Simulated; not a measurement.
# LaCuGe2: results and run times by method

The system is a periodic cell of composition LaCuGe2. A run at the r²SCAN level (32 atoms, 3×3×3 k mesh) took 48 s, on 8 threads of an Arm Neoverse V2. Every run below took under a minute.

Cell: 32 atoms, space group Cmcm, edges of 8.650, 8.828 and 9.466 Å, angles of 83.6°, 62.8° and 75.8°, 19.48 Å³ per atom. Single point with forces, stress and fields on a grid, computed with an electronic-structure code. Settings: plane waves to 420 eV with PAW; a 3×3×3 k mesh; no spin polarisation. PBEsol took 33 s on 8 threads of an Arm Neoverse V2. Result: no gap, pressure 0.0 GPa, largest force 0.035 eV/Å.

Another cell: 32 atoms, space group Cmcm, edges of 8.820, 8.879 and 9.565 Å, angles of 83.4°, 62.5° and 75.6°, 20.12 Å³ per atom. Single point with forces and stress, computed with an electronic-structure code. Settings: plane waves to 500 eV with PAW; a 3×3×3 k mesh; no spin polarisation. r²SCAN took 48 s on 8 threads of an Arm Neoverse V2. Result: no gap, pressure 0.0 GPa, largest force 0.050 eV/Å.

The r²SCAN run was launched with `dft run input.yaml --threads 8 --pin off --max-ram 14336MiB --backend cpu --events-out ev --progress --plain --runs-dir out`.

Times are wall-clock times, each measured once on a shared host, where other jobs can slow it. The program was a development build of December 2026, and later builds may differ in speed. Results belong to these settings; their convergence is not shown here.
